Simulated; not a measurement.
# ZrNH2Cl3 at 3 levels of theory: results, times and hardware

ZrNH2Cl3 has 7 atoms, and is taken here with a charge of +1 and with spin multiplicity 2. A run at the PBE0-D4/def2-TZVP level (194 basis functions) finished in 11 s, on 2 threads of an Arm Neoverse V2, building on an earlier run. Every run below took under a minute.

Neighbour distances: Zr–Cl 2.35 to 2.36 Å, Zr–N 2.00 Å, N–H 1.03 Å. Single points, run with an electronic-structure code. Settings: def2-TZVP (194 functions); unrestricted; no search from other starts; core potential; started from an earlier run. Each one ran with 2 threads of an Arm Neoverse V2.
- PBE-D4: 9.0 s; energy −1482.99911 hartree
- r²SCAN-D4: 18 s; energy −1483.51135 hartree
- PBE0-D4: 11 s; energy −1483.06871 hartree

No ratio to PBE-D4 is drawn for r²SCAN-D4 or PBE0-D4, because of a start from an earlier run.

The PBE0-D4 run was launched with `dft run in.yaml --threads 2 --pin off --events-out ev --progress --plain --max-ram 4352MiB`.

Each time is the wall time of a single run on a host shared with other jobs, which makes it rough. The program was a development build of December 2026, and later builds may differ in speed. Results belong to these settings; their convergence is not shown here.
